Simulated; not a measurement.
# Timings for Sn30H36: PBE and PBE0

Sn30H36 has 66 atoms, and is taken here as neutral and with spin multiplicity 3, which need not be its ground state. A run at the PBE0-D4/def2-SVP level (960 basis functions) finished in 73 s, on one NVIDIA H100 GPU and 11 threads of an AMD EPYC 7R13 (Zen 3). Every run below took under five minutes.

Neighbour distances: Sn–Sn 2.82 to 2.83 Å, Sn–H 1.74 to 1.75 Å. Single points, run with an electronic-structure code. Settings: def2-SVP (960 functions); unrestricted; no search from other starts; density fitting; core potential. Hardware for each run: one NVIDIA H100 GPU and 11 threads of an AMD EPYC 7R13 (Zen 3).

| Method | Energy (hartree) | Wall time | Notes |
| --- | --- | --- | --- |
| PBE-D4 | −6451.27007 | 29 s | started from an earlier run |
| PBE0-D4 | −6451.60136 | 73 s |  |

No cost ratio is given, since the runs differ in settings.

The PBE0-D4 run was launched with `dft run in.yaml --threads 11 --pin off --events-out ev --progress --plain --max-ram 174080MiB --backend cuda --devices 0, --max-vram 75GiB`.

Times are wall-clock times, each measured once on a host shared with other jobs, which makes it rough. The program was a development build of December 2026, and later builds may differ in speed. The results hold for the settings shown, and need not be converged.
